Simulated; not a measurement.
# What PBE and r²SCAN cost for YPdAl

The system is a crystal of composition YPdAl. A relaxation of cell and atoms at the r²SCAN level (12 atoms, 6×8×6 k mesh) finished in 12 min, on 1 thread of a virtual AMD Turin (Zen 5).

Starting cell: 12 atoms, space group Pnma, edges of 6.959, 4.457 and 7.672 Å, angles of 90°, 19.83 Å³ per atom. Relaxations of cell and atoms, computed with an electronic-structure code. Settings: a 6×8×6 k mesh; no spin polarisation.
- PBE (plane waves to 420 eV with PAW): 6.4 min on 1 thread of an Arm Neoverse V2; relaxed volume 20.08 Å³/atom, no gap
- r²SCAN (plane waves to 500 eV with PAW): 12 min on 1 thread of a virtual AMD Turin (Zen 5); relaxed volume 19.82 Å³/atom, no gap

No cost ratio is given, since the runs differ in hardware and settings.

The r²SCAN run was launched with `dft run input.yaml --threads 1 --pin off --max-ram 3072MiB --backend cpu --events-out ev --progress --plain --runs-dir out`.

Times are wall-clock times, each measured once on a shared host, where other jobs can slow it. The program was a development build of December 2026, and later builds may differ in speed. The results hold for the settings shown, and need not be converged.
